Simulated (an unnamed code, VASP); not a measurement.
# What PBE and HSE06 cost for Hf7NbO16

The system is a supercell of composition Hf7NbO16 with a charge of +1 per cell. A run at the HSE06 level (24 atoms, 1×1×1 shifted k mesh) needed 21 s in the unnamed code, on 8 threads of an Intel Xeon Platinum 8375C (Ice Lake), building on an earlier run.

Cell: 24 atoms, edges of 7.192, 7.352 and 7.330 Å, angles of 58.7°, 60.8° and 60.5°, 11.41 Å³ per atom. Single points with forces, run with the unnamed code. Settings: a 1×1×1 shifted k mesh; no spin polarisation. Each one ran with 8 threads of an Intel Xeon Platinum 8375C (Ice Lake).

| Method | Basis | Gap (eV) | Largest force (eV/Å) | Wall time | Notes |
| --- | --- | --- | --- | --- | --- |
| PBE | PAW (an earlier set), 550 eV | 3.37 | 0.011 | 3.3 s |  |
| r²SCAN | PAW (an earlier set), 500 eV | 3.76 | 0.082 | 4.5 s |  |
| HSE06 | PAW (an earlier set), 420 eV | 4.92 | 0.444 | 21 s | started from an earlier run; also populations and analysis of states |

No ratio to PBE is drawn for r²SCAN or HSE06, since the runs differ in settings.

Another structure of this composition: 24 atoms, edges of 7.471, 6.784 and 7.336 Å, angles of 63.8°, 65.7° and 61.7°, 11.83 Å³ per atom. Single points with forces and stress, computed with VASP 6.6.1. Settings: no spin polarisation.

| Method | Basis | k mesh | Largest force (eV/Å) | Hardware | Notes |
| --- | --- | --- | --- | --- | --- |
| PBE | PAW (Hf_pv, Nb_sv, O), 520 eV | 1×1×1 | 0.353 | 1 MPI rank, Intel Xeon |  |
| r²SCAN | PAW (Hf_pv, Nb_sv, O), 580 eV | 1×1×1 shifted | 0.232 | 1 MPI rank, AMD EPYC (Zen 5) | symmetry off |
| HSE06 | PAW (Hf_pv, Nb_sv, O), 520 eV | 1×1×1 shifted | 0.310 | 1 MPI rank, AMD EPYC (Zen 5) | PRECFOCK = Fast; symmetry off |

The HSE06 (unnamed code) run was launched with `dft run input.yaml --threads 8 --pin off --max-ram 18841MiB --backend cpu --events-out ev --progress --plain --runs-dir out`.

Times are wall-clock times, each measured once on a host shared with other jobs, which makes it rough. The unnamed code was a development build of December 2026, and later builds may differ in speed. Gaps lie between the cell's highest filled and lowest empty level on the k mesh. The 1×1×1 mesh is coarse, and a denser one would cost more. Results belong to these settings; their convergence is not shown here.
